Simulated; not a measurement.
# Timings for C2H5BN: PBE, CCSD(T) and more

C2H5BN has 9 atoms, and is taken here with a charge of −1 and with spin multiplicity 1. A run at the CCSD(T)/def2-TZVPPD level (233 basis functions) needed 1.8 min, on 2 threads of an Intel Xeon 6975P-C (Granite Rapids).

Neighbour distances include: C–N 1.29 to 1.45 Å, B–N 1.52 Å, B–C 1.61 Å, C–H 1.09 to 1.12 Å. Single points, run with an electronic-structure code. Settings: def2-TZVPPD (233 functions). Each run used 2 threads of an Intel Xeon 6975P-C (Granite Rapids).
- PBE-D4: 1.4 s; energy −158.61252 hartree
- r²SCAN-D4: 2.4 s; energy −158.72062 hartree
- B3LYP-D4: 1.9 s; energy −158.84241 hartree
- PBE0-D4: 1.9 s; energy −158.62467 hartree, HOMO–LUMO gap 4.04 eV
- ωB97M-V: 7.5 s; energy −158.74581 hartree
- CCSD(T) (4 frozen orbitals): 1.8 min; energy −158.46736 hartree, correlation energy −0.72468 hartree

On like hardware and at like settings, r²SCAN-D4 took about 1.7 times as long as PBE-D4, ωB97M-V about 5.4 times and CCSD(T) about 78 times.

The CCSD(T) run was launched with `dft run in.yaml --threads 2 --pin off --events-out ev --progress --plain --max-ram 4352MiB`.

Times are wall-clock times, each measured once on a shared host, where other jobs can slow it. The program was a development build of December 2026, and later builds may differ in speed. Unless noted, its times include a search for a lower state from other starts. Results belong to these settings; their convergence is not shown here.
